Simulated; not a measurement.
# The cost of calculations on Si2PH4

Si2PH4 (SMILES [SiH2]P=[SiH2]) has 7 atoms, and is taken here as neutral and with spin multiplicity 2. A run at the r²SCAN-D4/def2-SVP level (74 basis functions) finished in 1.7 s, on 1 thread of an Intel Xeon 6975P-C (Granite Rapids).

Neighbour distances: Si–P 2.12 to 2.15 Å, Si–H 1.45 to 1.46 Å. Single points, computed with an electronic-structure code. Settings: unrestricted. Each one ran with 1 thread of an Intel Xeon 6975P-C (Granite Rapids).
- r²SCAN-D4 (def2-SVP, 74 functions; no search from other starts): 1.7 s; energy −922.30672 hartree
- HF (STO-3G, 31 functions): 0.18 s; energy −910.35261 hartree

No cost ratio is given, since the runs differ in settings. ⟨S²⟩ of the unrestricted determinant reaches 1.37, against 0.75 for a pure spin state.

The r²SCAN-D4/def2-SVP run was launched with `dft run input.yaml --threads 1 --pin off --max-ram 2610MiB --events-out events.jsonl --progress --plain --runs-dir runs`.

Each time is the wall time of a single run on a host shared with other jobs, which makes it rough. The program was a development build of December 2026, and later builds may differ in speed. Unless noted, its times include a search for a lower state from other starts. The results hold for the settings shown, and need not be converged.
